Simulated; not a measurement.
Timings for Si2H4O2F2: PBE, CCSD(T) and more

Si2H4O2F2 (SMILES O[SiH](F)[SiH](O)F) has 10 atoms, and is taken here as neutral and with spin multiplicity 1. A run at the CCSD(T)/def2-TZVPP level (264 basis functions) took 5.8 min, on 4 threads of an Arm Neoverse V1. Every run below took under ten minutes.

Neighbour distances include: Si–Si 2.36 Å, Si–F 1.60 to 1.61 Å, Si–O 1.64 Å, Si–H 1.48 Å. Single points, computed with an electronic-structure code. Each one ran with 4 threads of an Arm Neoverse V1.

Method     Basis                       Energy (hartree)  Correlation energy (hartree)  HOMO–LUMO gap (eV)  Dipole (D)  Wall time  Notes
PBE-D4     def2-TZVPP (264 functions)  −931.29547        –                             5.18                1.55        3.4 s      also forces
r²SCAN-D4  def2-TZVPP (264 functions)  −931.73767        –                             5.82                1.56        6.5 s      also forces
B3LYP-D4   def2-TZVPP (264 functions)  −931.99642        –                             6.95                1.51        8.5 s      also forces
PBE0-D4    def2-TZVPP (264 functions)  −931.35031        –                             7.36                –           5.5 s
ωB97X-V    def2-TZVPP (264 functions)  −931.72940        –                             11.71               –           12 s
B2PLYP     def2-TZVPP (264 functions)  −931.50599        –                             –                   –           10 s       14 frozen orbitals
MP2        def2-QZVPP (488 functions)  −930.58147        −1.31951                      –                   –           44 s       14 frozen orbitals
CCSD(T)    def2-TZVPP (264 functions)  −930.50152        −1.27555                      –                   –           5.8 min    14 frozen orbitals

At the same numerical settings on the same kind of machine, r²SCAN-D4/def2-TZVPP took about 1.9 times as long as PBE-D4/def2-TZVPP, and B3LYP-D4/def2-TZVPP about 2.5 times. No ratio to PBE-D4/def2-TZVPP is drawn for the other higher levels, since the runs differ in settings.

The CCSD(T)/def2-TZVPP run was launched with:
    dft run in.yaml --threads 4 --pin off --events-out ev --progress --plain --max-ram 10444MiB

Times are wall-clock times, each measured once on a host shared with other jobs, which makes it rough. The times of the program are those of a development build of December 2026. Unless noted, its times include a search for a lower state from other starts. Results belong to these settings; their convergence is not shown here.
